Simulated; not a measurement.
# How long does RPA@PBE take for MnN?

MnN has 2 atoms, and is taken here with a charge of +1 and with spin multiplicity 2. A run at the RPA@PBE/def2-TZVPP level (95 basis functions) finished in 4.8 s, on one NVIDIA H100 GPU and 2 threads of an AMD EPYC 7R13 (Zen 3). Every run below took under a minute.

Neighbour distances: Mn–N 1.46 Å. Single points, computed with an electronic-structure code. Settings: def2-TZVPP (95 functions); unrestricted.

| Method | Energy (hartree) | Correlation energy (hartree) | Wall time | Hardware | Notes |
| --- | --- | --- | --- | --- | --- |
| PBE | −1205.10188 | – | 4.0 s | 1 × NVIDIA H100 + 2 threads, AMD EPYC 7R13 (Zen 3) |  |
| r²SCAN | −1205.32004 | – | 6.5 s | 1 × NVIDIA H100 + 2 threads, AMD EPYC 7R13 (Zen 3) | also forces |
| HF | −1203.83086 | – | 18 s | 1 thread, AMD EPYC 7R13 (Zen 3) |  |
| B3LYP | −1205.38439 | – | 2.4 s | 1 × NVIDIA H100 + 2 threads, AMD EPYC 7R13 (Zen 3) |  |
| PBE0 | −1205.06820 | – | 2.7 s | 1 × NVIDIA H100 + 2 threads, AMD EPYC 7R13 (Zen 3) | also forces |
| r²SCAN0 | −1205.24259 | – | 6.0 s | 1 × NVIDIA H100 + 2 threads, AMD EPYC 7R13 (Zen 3) |  |
| B2PLYP | −1205.04356 | – | 8.5 s | 1 × NVIDIA H100 + 2 threads, AMD EPYC 7R13 (Zen 3) | 10 frozen orbitals |
| RPA@PBE | −1204.41346 | −0.77379 | 4.8 s | 1 × NVIDIA H100 + 2 threads, AMD EPYC 7R13 (Zen 3) | 10 frozen orbitals |

No ratio to PBE is drawn for the higher levels, because of different settings or searches for a lower state. ⟨S²⟩ of the unrestricted determinant reaches 3.62, against 0.75 for a pure spin state.

The RPA@PBE run was launched with `dft run in.yaml --threads 2 --pin off --events-out ev --progress --plain --max-ram 16896MiB --backend cuda --devices 0, --max-vram 18GiB`.

Each time is the wall time of a single run on a host shared with other jobs, which makes it rough. Other jobs may have used the GPU too. The times of the program are those of a development build of December 2026. Unless noted, its times include a search for a lower state from other starts. Results belong to these settings; their convergence is not shown here.
